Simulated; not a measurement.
# AlSiPH7: results and run times by method

AlSiPH7 has 10 atoms, and is taken here as neutral and with spin multiplicity 2. A run at the r²SCAN-D4/def2-SVP level (89 basis functions) finished in 3.9 s, on 2 threads of an Intel Xeon Platinum 8259CL (Cascade Lake).

Neighbour distances include: Si–P 2.68 Å, Al–Si 2.42 Å, P–H 1.39 to 1.41 Å, Si–H 1.49 Å. Single points, run with an electronic-structure code. Settings: unrestricted. Each one ran with 2 threads of an Intel Xeon Platinum 8259CL (Cascade Lake).

| Method | Basis | Energy (hartree) | Wall time | Notes |
| --- | --- | --- | --- | --- |
| r²SCAN-D4 | def2-SVP (89 functions) | −877.02180 | 3.9 s | no search from other starts |
| HF | STO-3G (34 functions) | −865.48304 | 0.37 s |  |

No cost ratio is given, since the runs differ in settings.

The r²SCAN-D4/def2-SVP run was launched with `dft run input.yaml --threads 2 --pin off --max-ram 4350MiB --events-out events.jsonl --progress --plain --runs-dir runs`.

Times are wall-clock times, each measured once on a host shared with other jobs, which makes it rough. The program was a development build of December 2026, and later builds may differ in speed. Unless noted, its times include a search for a lower state from other starts. Results belong to these settings; their convergence is not shown here.
